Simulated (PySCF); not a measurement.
# What KT2 and PBE0 cost for C6H13NOSi

C6H13NOSi (SMILES [SiH3]OC=CN1CCCC1) has 22 atoms, and is taken here as neutral and with spin multiplicity 1. An NMR calculation at the PBE0/pcSseg-1 level (225 basis functions) took 41 s in PySCF, on 1 thread of an Arm Neoverse V2. Every run below took under a minute.

Neighbour distances include: Si–O 1.67 Å, C–O 1.36 Å, C–N 1.37 to 1.45 Å, C–C 1.35 to 1.53 Å. NMR calculations, run with PySCF 2.14.0 (with in-house routines). Settings: pcSseg-1 (225 functions); density fitting. Each one ran with 1 thread of an Arm Neoverse V2.

| Method | Mean C shielding (ppm) | Mean H shielding (ppm) | HOMO–LUMO gap (eV) | Wall time | Notes |
| --- | --- | --- | --- | --- | --- |
| KT2 | 117.2 | 27.66 | 3.59 | 56 s |  |
| PBE0 | 116.8 | 27.77 | 5.64 | 41 s | continuum solvent, dichloromethane |

No cost ratio is given, since the runs differ in settings.

Times are wall-clock times, each measured once on a host shared with other jobs, which makes it rough. The results hold for the settings shown, and need not be converged.
